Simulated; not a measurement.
The cost of calculations on Si2H3S2

Si2H3S2 has 7 atoms, and is taken here with a charge of −1 and with spin multiplicity 1. A run at the r²SCAN-D4/def2-SVPD level (126 basis functions) took 1.6 s, on 2 threads of an Intel Xeon Platinum 8488C (Sapphire Rapids). Every run below took under ten seconds.

Neighbour distances: Si–S 2.03 to 2.06 Å, Si–Si 2.26 Å, Si–H 1.49 Å. No bond of normal length joins Si2HS2, H and H, which come within 0.79 Å. Single points, computed with an electronic-structure code. Each one ran with 2 threads of an Intel Xeon Platinum 8488C (Sapphire Rapids).

Method     Basis                      Energy (hartree)  HOMO–LUMO gap (eV)  Wall time  Notes
r²SCAN-D4  def2-SVPD (126 functions)  −1376.70488       0.89                1.6 s      no search from other starts
HF         STO-3G (39 functions)      −1359.02631       –                   0.22 s

No ratio is drawn from the two times, since the runs differ in settings.

The r²SCAN-D4/def2-SVPD run was launched with:
    dft run input.yaml --threads 2 --pin off --max-ram 4350MiB --events-out events.jsonl --progress --plain --runs-dir runs

Each time is the wall time of a single run on a host shared with other jobs, which makes it rough. The program was a development build of December 2026, and later builds may differ in speed. Unless noted, its times include a search for a lower state from other starts. The results hold for the settings shown, and need not be converged.
